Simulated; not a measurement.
# How long does CCSD(T) take for C3H6F?

C3H6F (SMILES [CH2]CCF) has 10 atoms, and is taken here as neutral and with spin multiplicity 2. A run at the CCSD(T)/def2-TZVPP level (208 basis functions) took 3.7 min, on 4 threads of an Arm Neoverse V2. Every run below took under five minutes.

Neighbour distances: C–F 1.39 Å, C–C 1.48 to 1.51 Å, C–H 1.08 to 1.10 Å. Single points, run with an electronic-structure code. Settings: unrestricted. Each one ran with 4 threads of an Arm Neoverse V2.

| Method | Basis | Energy (hartree) | Correlation energy (hartree) | Dipole (D) | Wall time | Notes |
| --- | --- | --- | --- | --- | --- | --- |
| LDA | def2-TZVPP (208 functions) | −216.02477 | – | – | 1.1 s |  |
| revPBE-D4 | def2-TZVPP (208 functions) | −217.74037 | – | – | 2.1 s |  |
| B97M-V | def2-TZVPP (208 functions) | −217.75689 | – | – | 9.0 s |  |
| r²SCAN-D4 | def2-TZVPP (208 functions) | −217.68043 | – | 1.77 | 5.5 s | also forces |
| HSE06-D4 | def2-TZVPP (208 functions) | −217.54302 | – | – | 3.0 s |  |
| PBE0-D4 | def2-TZVPP (208 functions) | −217.55493 | – | – | 2.8 s |  |
| r²SCANh-D4 | def2-TZVPP (208 functions) | −217.67150 | – | – | 6.0 s |  |
| PBE-QIDH | def2-TZVPP (208 functions) | −217.52075 | – | – | 4.4 s | 4 frozen orbitals |
| MP2 | def2-QZVPP (408 functions) | −217.37875 | −0.79450 | – | 17 s | 4 frozen orbitals |
| RPA@PBE | def2-TZVPP (208 functions) | −217.74958 | −1.21743 | – | 4.4 s | 4 frozen orbitals |
| CCSD(T) | def2-TZVPP (208 functions) | −217.37784 | −0.80346 | – | 3.7 min | 4 frozen orbitals |

No ratio to LDA/def2-TZVPP is drawn for the higher levels, because of different settings or searches for a lower state.

The CCSD(T)/def2-TZVPP run was launched with `dft run in.yaml --threads 4 --pin off --events-out ev --progress --plain --max-ram 10444MiB`.

Times are wall-clock times, each measured once on a shared host, where other jobs can slow it. The program was a development build of December 2026, and later builds may differ in speed. Unless noted, its times include a search for a lower state from other starts. Results belong to these settings; their convergence is not shown here.
